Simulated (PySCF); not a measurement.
# Timings for SiH3SeF: RPA@PBE and G₀W₀@PBE0

The system is SiH3SeF in a periodic box. A run at the G₀W₀@PBE0 level (6 atoms, 1×1×1 k mesh) took 67 s in PySCF, on 2 threads of an Intel Xeon at 2.7 GHz, building on an earlier run.

Cell: 6 atoms, edges of 12.000, 12.000 and 13.000 Å, angles of 90°. Single points, computed with PySCF 2.14.0. Settings: Gaussian basis pob-tzvp-rev2 (all-electron); a 1×1×1 k mesh; no spin polarisation; integrals read from an earlier run. Hardware for each run: 2 threads of an Intel Xeon at 2.7 GHz.
- RPA@PBE (15 frozen bands; time includes a second solve with a finite-size correction): 67 s; correlation energy −3.921 eV/atom
- G₀W₀@PBE0 (15 frozen bands): 67 s; gap 11.99 eV

No cost ratio is given, because of a start from an earlier run. The 11.99 eV of G₀W₀@PBE0 is a quasiparticle gap; its starting point has 7.73 eV.

The G₀W₀@PBE0 run was launched with `OMP_NUM_THREADS=2 python -u run.py > log`.

Times are wall-clock times, each measured once on a host shared with other jobs, which makes it rough. Gaps lie between the cell's highest filled and lowest empty level on the k mesh. The results hold for the settings shown, and need not be converged.
